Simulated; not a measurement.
# Timings for CH4NaSi: PBE, CCSD(T) and more

CH4NaSi has 7 atoms, and is taken here with a charge of −1 and with spin multiplicity 1. A run at the CCSD(T)/def2-TZVPPD level (188 basis functions) needed 31 s, on 2 threads of an Intel Xeon Platinum 8488C (Sapphire Rapids). Every run below took under a minute.

Neighbour distances include: Si–C 1.71 Å, Na–C 2.41 Å, Si–H 1.50 to 1.51 Å, Na–H 2.04 Å. Single points, computed with an electronic-structure code. Settings: def2-TZVPPD (188 functions). Each run used 2 threads of an Intel Xeon Platinum 8488C (Sapphire Rapids).
- PBE-D4: 1.8 s; energy −491.92770 hartree
- r²SCAN-D4: 3.0 s; energy −492.16192 hartree
- B3LYP-D4: 2.6 s; energy −492.30200 hartree
- PBE0-D4: 2.0 s; energy −491.96874 hartree, HOMO–LUMO gap 3.57 eV
- ωB97M-V: 6.5 s; energy −492.17820 hartree
- CCSD(T) (7 frozen orbitals): 31 s; energy −491.45879 hartree, correlation energy −0.56180 hartree

At the same numerical settings on the same kind of machine, r²SCAN-D4 took about 1.6 times as long as PBE-D4, ωB97M-V about 3.6 times and CCSD(T) about 17 times.

The CCSD(T) run was launched with `dft run in.yaml --threads 2 --pin off --events-out ev --progress --plain --max-ram 4352MiB`.

Times are wall-clock times, each measured once on a shared host, where other jobs can slow it. The program was a development build of December 2026, and later builds may differ in speed. Unless noted, its times include a search for a lower state from other starts. The results hold for the settings shown, and need not be converged.
